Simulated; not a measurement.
# What PBE and PBE0 cost for Rb6

Rb6 has 6 atoms, and is taken here as neutral and with spin multiplicity 3, which need not be its ground state. A run at the PBE0/def2-TZVP level (198 basis functions) needed 82 s, on 2 threads of an Intel Xeon Platinum 8259CL (Cascade Lake). Every run below took under five minutes.

Neighbour distances: Rb–Rb 4.72 to 4.89 Å. Single points, run with an electronic-structure code. Settings: def2-TZVP (198 functions); unrestricted; no search from other starts; core potential. Each one ran with 2 threads of an Intel Xeon Platinum 8259CL (Cascade Lake).
- PBE (started from an earlier run): 49 s; energy −144.56690 hartree
- r²SCAN (started from an earlier run): 97 s; energy −144.63849 hartree
- PBE0: 82 s; energy −144.55639 hartree

No ratio to PBE is drawn for r²SCAN or PBE0, because of different settings or a start from an earlier run. ⟨S²⟩ of the unrestricted determinant reaches 2.47, against 2.00 for a pure spin state.

The PBE0 run was launched with `dft run in.yaml --threads 2 --pin off --events-out ev --progress --plain --max-ram 4352MiB`.

Each time is the wall time of a single run on a host shared with other jobs, which makes it rough. The program was a development build of December 2026, and later builds may differ in speed. Results belong to these settings; their convergence is not shown here.
